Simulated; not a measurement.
# LaNbO at 2 levels of theory: results, times and hardware

The system is a crystal of composition LaNbO. A run at the r²SCAN level (6 atoms, 8×8×4 k mesh) took 38 s, on 1 thread of an Arm Neoverse V1. Every run below took under five minutes.

Cell: 6 atoms, space group P4/nmm, edges of 3.605, 3.605 and 8.425 Å, angles of 90°, 18.25 Å³ per atom. Single points with forces and stress, run with an electronic-structure code. Settings: an 8×8×4 k mesh; no spin polarisation. Hardware for each run: 1 thread of an Arm Neoverse V1.
- PBE (plane waves to 420 eV with PAW; also bands on a path, DOS, Bader charges, populations and fields on a grid): 98 s; no gap, pressure 0.0 GPa, largest force 0.001 eV/Å
- r²SCAN (plane waves to 500 eV with PAW): 38 s; no gap, pressure −0.9 GPa, largest force 0.107 eV/Å

No cost ratio is given, since the runs differ in settings.

The r²SCAN run was launched with `dft run input.yaml --threads 1 --pin off --max-ram 2560MiB --backend cpu --events-out ev --progress --plain --runs-dir out`.

Times are wall-clock times, each measured once on a shared host, where other jobs can slow it. The times of the program are those of a development build of December 2026. Results belong to these settings; their convergence is not shown here.
